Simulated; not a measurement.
GeSiS: results and run times by method

GeSiS has 3 atoms, and is taken here with a charge of +1 and with spin multiplicity 2. A run at the CCSDT(Q)/cc-pVDZ level (63 basis functions) took 4.7 min, on 1 thread of an Arm Neoverse N1. Every run below took under five minutes.

Neighbour distances: Ge–Si 2.31 Å, Si–S 1.94 Å. Single points, computed with an electronic-structure code. Each run used 1 thread of an Arm Neoverse N1.

Method    Basis                   Energy (hartree)  Correlation energy (hartree)  Wall time  Notes
PBE       cc-pVDZ (63 functions)  −2763.71700       –                             18 s       unrestricted
revPBE    cc-pVDZ (63 functions)  −2764.05941       –                             20 s       unrestricted
r²SCAN    cc-pVDZ (63 functions)  −2764.26957       –                             48 s       unrestricted
HF        cc-pVDZ (63 functions)  −2761.50639       –                             26 s       unrestricted
B3LYP     cc-pVDZ (63 functions)  −2764.41879       –                             14 s       unrestricted
PBE0      cc-pVDZ (63 functions)  −2763.81460       –                             16 s       unrestricted
ωB97M-V   cc-pVDZ (63 functions)  −2764.18985       –                             39 s       unrestricted
B2PLYP    cc-pVDZ (63 functions)  −2763.66615       –                             27 s       24 frozen orbitals; unrestricted
RPA@PBE   cc-pVDZ (63 functions)  −2761.92766       −0.46552                      31 s       24 frozen orbitals; unrestricted
CCSD(T)   cc-pVDZ (63 functions)  −2761.81036       −0.30457                      1.9 min    24 frozen orbitals; unrestricted
CCSDT     STO-3G (36 functions)   −2730.44132       −0.15756                      22 s       24 frozen orbitals; restricted open-shell; also forces
CCSDT(Q)  cc-pVDZ (63 functions)  −2761.81522       −0.30942                      4.7 min    24 frozen orbitals; unrestricted

No ratio to PBE/cc-pVDZ is drawn for the higher levels, because of different settings or searches for a lower state. ⟨S²⟩ of the unrestricted determinant reaches 1.14, against 0.75 for a pure spin state. CCSDT(Q)/cc-pVDZ lies 4.86 millihartree below CCSD(T)/cc-pVDZ. The T1 diagnostic reaches 0.064, so coupled cluster is less dependable here than usual.

The CCSDT(Q)/cc-pVDZ run was launched with:
    dft run in.yaml --threads 1 --pin off --events-out ev --progress --plain --max-ram 2393MiB

Each time is the wall time of a single run on a shared host, where other jobs can slow it. The program was a development build of December 2026, and later builds may differ in speed. Unless noted, its times include a search for a lower state from other starts. The results hold for the settings shown, and need not be converged.
